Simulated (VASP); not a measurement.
# Al3Si3C3N3: results and run times by method

The system is an interface cell of composition Al3Si3C3N3. A run at the HSE06 level (12 atoms, 4×3×1 k mesh) took 5.1 min in VASP, with 1 MPI rank on an Intel Xeon.

Cell: 12 atoms, edges of 3.081, 4.357 and 9.271 Å, angles of 90°. Single points with forces and stress, computed with VASP 6.6.1. Settings: plane waves to 520 eV with PAW (Al, C, N, Si); no spin polarisation. Hardware for each run: 1 MPI rank on an Intel Xeon.

| Method | k mesh | Gap (eV) | Largest force (eV/Å) | Wall time | Notes |
| --- | --- | --- | --- | --- | --- |
| PBEsol | 6×4×2 | 1.37 | 0.013 | 61 s |  |
| HSE06 | 4×3×1 | 2.53 | 0.100 | 5.1 min | PRECFOCK = Fast; also fields on a grid |

No ratio is drawn from the two times, since the runs differ in settings. The time of HSE06 includes a first step with PBE, which took 19 s.

Each step of the HSE06 run was launched with `mpirun -np 1 vasp_std > vasp.out`.

Times are wall-clock times, each measured once on a host shared with other jobs, which makes it rough. Gaps lie between the cell's highest filled and lowest empty level on the k mesh. The results hold for the settings shown, and need not be converged.
